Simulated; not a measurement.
# The cost of calculations on CH4AlS

CH4AlS has 7 atoms, and is taken here with a charge of −1 and with spin multiplicity 1. A run at the r²SCAN-D4/def2-SVPD level (103 basis functions) needed 1.8 s, on 2 threads of an Arm Neoverse V1.

Neighbour distances include: Al–S 2.33 Å, C–S 2.09 Å, Al–C 1.88 Å, S–H 1.32 Å. No bond of normal length joins CH3AlS and H, which come within 2.18 Å. Single points, computed with an electronic-structure code. Hardware for each run: 2 threads of an Arm Neoverse V1.

| Method | Basis | Energy (hartree) | Wall time | Notes |
| --- | --- | --- | --- | --- |
| r²SCAN-D4 | def2-SVPD (103 functions) | −680.67105 | 1.8 s | no search from other starts |
| HF | STO-3G (27 functions) | −671.33487 | 0.10 s |  |

No ratio is drawn from the two times, since the runs differ in settings.

The r²SCAN-D4/def2-SVPD run was launched with `dft run input.yaml --threads 2 --pin off --max-ram 4350MiB --events-out events.jsonl --progress --plain --runs-dir runs`.

Each time is the wall time of a single run on a host shared with other jobs, which makes it rough. The times of the program are those of a development build of December 2026. Unless noted, its times include a search for a lower state from other starts. The results hold for the settings shown, and need not be converged.
